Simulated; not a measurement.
# What r²SCAN and CCSD(T) cost for C5H5ClO2

C5H5ClO2 (SMILES COc1ccoc1Cl) has 13 atoms, and is taken here as neutral and with spin multiplicity 1. A run at the CCSD(T)/def2-SVP level (141 basis functions) took 75 s, on 2 threads of an Arm Neoverse V1. Every run below took under five minutes.

Neighbour distances: C–Cl 1.69 Å, C–O 1.34 to 1.40 Å, C–C 1.36 to 1.43 Å, C–H 1.09 to 1.10 Å. Single points, run with an electronic-structure code. Each one ran with 2 threads of an Arm Neoverse V1.
- MP2 (def2-TZVPP, 329 functions; 12 frozen orbitals): 22 s; energy −803.01026 hartree, correlation energy −1.45300 hartree
- CCSD(T) (def2-SVP, 141 functions; 12 frozen orbitals): 75 s; energy −802.24770 hartree, correlation energy −1.24536 hartree

No ratio is drawn from the two times, since the runs differ in settings.

Another geometry was used too. Neighbour distances: C–Cl 1.70 Å, C–O 1.34 to 1.41 Å, C–C 1.36 to 1.42 Å, C–H 1.07 to 1.09 Å. Single point, run with an electronic-structure code. Settings: def2-SVP (141 functions); no search from other starts. r²SCAN-D4 took 4.2 s on 2 threads of an Arm Neoverse V1. Result: energy −803.52098 hartree, HOMO–LUMO gap 4.49 eV.

The CCSD(T)/def2-SVP run was launched with `dft run input.yaml --threads 2 --pin off --max-ram 5220MiB --events-out events.jsonl --progress --plain --runs-dir runs`.

Times are wall-clock times, each measured once on a host shared with other jobs, which makes it rough. The program was a development build of December 2026, and later builds may differ in speed. Unless noted, its times include a search for a lower state from other starts. The results hold for the settings shown, and need not be converged.
